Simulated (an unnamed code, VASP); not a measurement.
# Cs2S3: PBEsol and r²SCAN

The system is a crystal of composition Cs2S3. A relaxation of cell and atoms at the r²SCAN+rVV10 level (10 atoms, 4×4×4 k mesh) took 42 s in the unnamed code, on 4 threads of an AMD EPYC 9R45 (Zen 5).

Starting cell: 10 atoms, space group R-3c, edges of 9.887 Å, angles of 43.7°, 41.91 Å³ per atom. Relaxation of cell and atoms, computed with the unnamed code. Further output: fields on a grid. Settings: plane waves to 500 eV with PAW; a 4×4×4 k mesh; no spin polarisation. r²SCAN+rVV10 took 42 s on 4 threads of an AMD EPYC 9R45 (Zen 5). Result: relaxed volume 42.55 Å³/atom, gap 0.11 eV.

The cell is the same as at the start above. Single point with forces, stress and fields on a grid, run with VASP 6.6.1. Settings: plane waves to 500 eV with PAW (Cs_sv, S); a 4×4×4 k mesh; no spin polarisation; PBEsol with 1 MPI rank on an AMD EPYC (Zen 5). Result: gap 0.02 eV, pressure 0.0 GPa, largest force 0.037 eV/Å.

The r²SCAN+rVV10 run was launched with `dft run input.yaml --threads 4 --pin off --max-ram 4608MiB --backend cpu --events-out ev --progress --plain --runs-dir out`.

Each time is the wall time of a single run on a shared host, where other jobs can slow it. The unnamed code was a development build of December 2026, and later builds may differ in speed. Gaps are read on the k mesh, which can miss the band edges. The results hold for the settings shown, and need not be converged.
